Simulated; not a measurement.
The cost of calculations on C6H9Br

C6H9Br (SMILES CC1CCC=C1Br) has 16 atoms, and is taken here as neutral and with spin multiplicity 1. A run at the CCSD(T)/def2-SVP level (161 basis functions) took 63 s, on 4 threads of an Arm Neoverse V1. Every run below took under five minutes.

Neighbour distances: C–Br 1.90 Å, C–C 1.34 to 1.55 Å, C–H 1.09 to 1.11 Å. Single points, run with an electronic-structure code. Hardware for each run: 4 threads of an Arm Neoverse V1.

Method   Basis                       Energy (hartree)  Correlation energy (hartree)  Wall time  Notes
MP2      def2-TZVPP (360 functions)  −2806.21185       −1.28155                      17 s       15 frozen orbitals
CCSD(T)  def2-SVP (161 functions)    −2805.52072       −1.15768                      63 s       15 frozen orbitals

No cost ratio is given, since the runs differ in settings.

Another geometry was used too. Neighbour distances: C–Br 1.89 Å, C–C 1.32 to 1.54 Å, C–H 1.08 to 1.09 Å. Single point, computed with an electronic-structure code. Settings: def2-SVP (161 functions); no search from other starts. r²SCAN-D4 took 2.4 s on 4 threads of an Arm Neoverse V1. Result: energy −2807.56506 hartree.

The CCSD(T)/def2-SVP run was launched with:
    dft run input.yaml --threads 4 --pin off --max-ram 7830MiB --events-out events.jsonl --progress --plain --runs-dir runs

Each time is the wall time of a single run on a shared host, where other jobs can slow it. The times of the program are those of a development build of December 2026. Unless noted, its times include a search for a lower state from other starts. The results hold for the settings shown, and need not be converged.
